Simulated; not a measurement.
What PBE and HSE06 cost for LuN

The system is a crystal of composition LuN. A run at the HSE06 level (2 atoms, 6×6×6 k mesh) needed 1.8 min, on 2 threads of an Intel Xeon at 2.5 GHz (Skylake/Cascade Lake). Every run below took under five minutes.

Cell: 2 atoms, space group Pm-3m, edges of 2.910 Å, angles of 90°, 12.32 Å³ per atom. Single points with forces and stress, computed with an electronic-structure code. Settings: no spin polarisation.

Method  Basis        k mesh  Gap (eV)  Pressure (GPa)  Wall time  Hardware                                                 Notes
PBE     PAW, 420 eV  6×6×6   none      4.0             0.65 s     4 threads, Arm Neoverse N1
r²SCAN  PAW, 500 eV  8×8×8   none      0.0             12 s       2 threads, Intel Xeon at 2.5 GHz (Skylake/Cascade Lake)  also bands on a path and fields on a grid
HSE06   PAW, 420 eV  6×6×6   none      1.7             1.8 min    2 threads, Intel Xeon at 2.5 GHz (Skylake/Cascade Lake)

No ratio to PBE is drawn for r²SCAN or HSE06, since the runs differ in hardware or settings.

Starting cell: 2 atoms, space group Pm-3m, edges of 2.935 Å, angles of 90°, 12.64 Å³ per atom. Relaxations of cell and atoms, run with an electronic-structure code. Settings: no spin polarisation.

Method  Basis        k mesh    Relaxed volume (Å³/atom)  Gap (eV)  Wall time  Hardware
PBE     PAW, 420 eV  18×18×18  12.65                     none      50 s       1 thread, Arm Neoverse N1
r²SCAN  PAW, 500 eV  8×8×8     12.32                     none      33 s       2 threads, Intel Xeon at 2.5 GHz (Skylake/Cascade Lake)

No ratio is drawn from the two times, since the runs differ in hardware and settings.

The HSE06 run was launched with:
    dft run input.yaml --threads 2 --pin off --max-ram 2211MiB --backend cpu --events-out ev --progress --plain --runs-dir out

Each time is the wall time of a single run on a shared host, where other jobs can slow it. The program was a development build of December 2026, and later builds may differ in speed. The results hold for the settings shown, and need not be converged.
